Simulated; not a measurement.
# Timings for C3H8OSSn: PBE, CCSD(T) and more

C3H8OSSn (SMILES CC(C)[O][Sn][SH]) has 14 atoms, and is taken here as neutral and with spin multiplicity 1. A run at the CCSD(T)/def2-TZVPP level (328 basis functions) took 8.6 s, on one NVIDIA H100 GPU and 2 threads of an AMD EPYC 7R13 (Zen 3). Every run below took under ten seconds.

Neighbour distances include: Sn–S 2.46 Å, Sn–O 1.96 Å, C–O 1.41 Å, C–C 1.52 Å. Single points, run with an electronic-structure code. Settings: core potential. Hardware for each run: one NVIDIA H100 GPU and 2 threads of an AMD EPYC 7R13 (Zen 3).

| Method | Basis | Energy (hartree) | Correlation energy (hartree) | HOMO–LUMO gap (eV) | Dipole (D) | Wall time | Notes |
| --- | --- | --- | --- | --- | --- | --- | --- |
| PBE-D4 | def2-TZVPP (328 functions) | −806.60425 | – | 3.32 | 0.98 | 2.2 s | also forces |
| r²SCAN-D4 | def2-TZVPP (328 functions) | −806.95546 | – | 3.63 | 1.00 | 2.6 s | also forces |
| PBE0-D4 | def2-TZVPP (328 functions) | −806.65833 | – | 4.95 | – | 1.9 s |  |
| ωB97M-V | def2-TZVPP (328 functions) | −806.84750 | – | 8.65 | 1.24 | 3.9 s | also forces |
| ωB97X-V | def2-TZVPP (328 functions) | −806.86818 | – | 8.89 | – | 3.3 s |  |
| B2PLYP | def2-TZVPP (328 functions) | −806.51173 | – | – | – | 3.0 s | 13 frozen orbitals |
| MP2 | def2-QZVPP (620 functions) | −805.71374 | −1.53562 | – | – | 4.4 s | 13 frozen orbitals |
| CCSD(T) | def2-TZVPP (328 functions) | −805.50110 | −1.34566 | – | – | 8.6 s | 13 frozen orbitals |

No ratio to PBE-D4/def2-TZVPP is drawn for the higher levels, because of different settings or a GPU on a shared host.

The CCSD(T)/def2-TZVPP run was launched with `dft run in.yaml --threads 2 --pin off --events-out ev --progress --plain --max-ram 22528MiB --backend cuda --devices 0, --max-vram 18GiB`.

Times are wall-clock times, each measured once on a host shared with other jobs, which makes it rough. Other jobs may have used the GPU too. The times of the program are those of a development build of December 2026. Unless noted, its times include a search for a lower state from other starts. The results hold for the settings shown, and need not be converged.
